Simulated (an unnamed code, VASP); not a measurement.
# NaBi at 2 levels of theory: results, times and hardware

The system is a crystal of composition NaBi. A run at the HSE06 level (2 atoms, 3×3×3 k mesh) took 74 s in VASP, with 1 MPI rank on an Intel Xeon Platinum 8488C (Sapphire Rapids).

Cell: 2 atoms, space group Fm-3m, edges of 4.352 Å, angles of 60°, 29.14 Å³ per atom. Single point, run with VASP 6.6.1. Settings: plane waves to 400 eV with PAW (Bi_d, Na_pv); a 3×3×3 k mesh; no spin polarisation. HSE06 took 74 s with 1 MPI rank on an Intel Xeon Platinum 8488C (Sapphire Rapids). Result: no gap, pressure 1.8 GPa.

The time of HSE06 includes a first step with PBE, which took 3.0 s.

Starting cell: 2 atoms, space group Fm-3m, edges of 4.508 Å, angles of 60°, 32.40 Å³ per atom. Relaxation of cell and atoms, run with the unnamed code. Further output: fields on a grid. Settings: plane waves to 420 eV with PAW; a 16×16×16 k mesh; no spin polarisation; PBE. Result: relaxed volume 32.51 Å³/atom, no gap.

Each step of the HSE06 run was launched with `mpirun -np 1 vasp_std > vasp.out`.

Times are wall-clock times, each measured once on a shared host, where other jobs can slow it. The 3×3×3 mesh is coarse, and a denser one would cost more. Results belong to these settings; their convergence is not shown here.
